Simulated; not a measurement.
# C24H20B: results and run times by method

C24H20B has 45 atoms, and is taken here as neutral and with spin multiplicity 2. A run at the PBE0-D4/def2-TZVP level (895 basis functions) needed 15 s, on one NVIDIA H100 GPU and 2 threads of an AMD EPYC 7R13 (Zen 3).

Neighbour distances: C–C 1.40 to 1.42 Å, B–C 1.64 Å, C–H 1.10 Å. Single points, computed with an electronic-structure code. Settings: def2-TZVP (895 functions); unrestricted; no search from other starts; density fitting. Each run used one NVIDIA H100 GPU and 2 threads of an AMD EPYC 7R13 (Zen 3).

| Method | Energy (hartree) | Wall time | Notes |
| --- | --- | --- | --- |
| BLYP-D4 | −951.43763 | 9.0 s | started from an earlier run |
| PBE-D4 | −950.53165 | 9.1 s | started from an earlier run |
| PBE0-D4 | −950.60434 | 15 s |  |

No ratio to PBE-D4 is drawn for PBE0-D4, since the runs differ in settings.

The PBE0-D4 run was launched with `dft run in.yaml --threads 2 --pin off --events-out ev --progress --plain --max-ram 22528MiB --backend cuda --devices 0, --max-vram 18GiB`.

Times are wall-clock times, each measured once on a host shared with other jobs, which makes it rough. Other jobs may have used the GPU too. The times of the program are those of a development build of December 2026. Results belong to these settings; their convergence is not shown here.
